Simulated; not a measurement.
# Timings for CH3SeSi: PBE, CCSD(T) and more

CH3SeSi has 6 atoms, and is taken here with a charge of −1 and with spin multiplicity 1. A run at the CCSD(T)/def2-TZVPPD level (193 basis functions) finished in 29 s, on 2 threads of an AMD EPYC 9R45 (Zen 5).

Neighbour distances include: Si–Se 2.42 Å, Si–C 1.68 Å, Se–H 1.47 Å, Si–H 1.49 Å. Single points, run with an electronic-structure code. Settings: def2-TZVPPD (193 functions). Each one ran with 2 threads of an AMD EPYC 9R45 (Zen 5).

| Method | Energy (hartree) | Correlation energy (hartree) | HOMO–LUMO gap (eV) | Wall time | Notes |
| --- | --- | --- | --- | --- | --- |
| PBE-D4 | −2730.38508 | – | – | 1.1 s |  |
| r²SCAN-D4 | −2730.87783 | – | – | 1.9 s |  |
| B3LYP-D4 | −2731.00765 | – | – | 1.8 s |  |
| PBE0-D4 | −2730.48332 | – | 3.72 | 1.6 s |  |
| ωB97M-V | −2730.75464 | – | – | 5.5 s |  |
| CCSD(T) | −2728.97083 | −0.63958 | – | 29 s | 15 frozen orbitals |

At the same numerical settings on the same kind of machine, r²SCAN-D4 took about 1.7 times as long as PBE-D4, ωB97M-V about 4.8 times and CCSD(T) about 25 times.

The CCSD(T) run was launched with `dft run in.yaml --threads 2 --pin off --events-out ev --progress --plain --max-ram 4352MiB`.

Each time is the wall time of a single run on a shared host, where other jobs can slow it. The program was a development build of December 2026, and later builds may differ in speed. Unless noted, its times include a search for a lower state from other starts. Results belong to these settings; their convergence is not shown here.
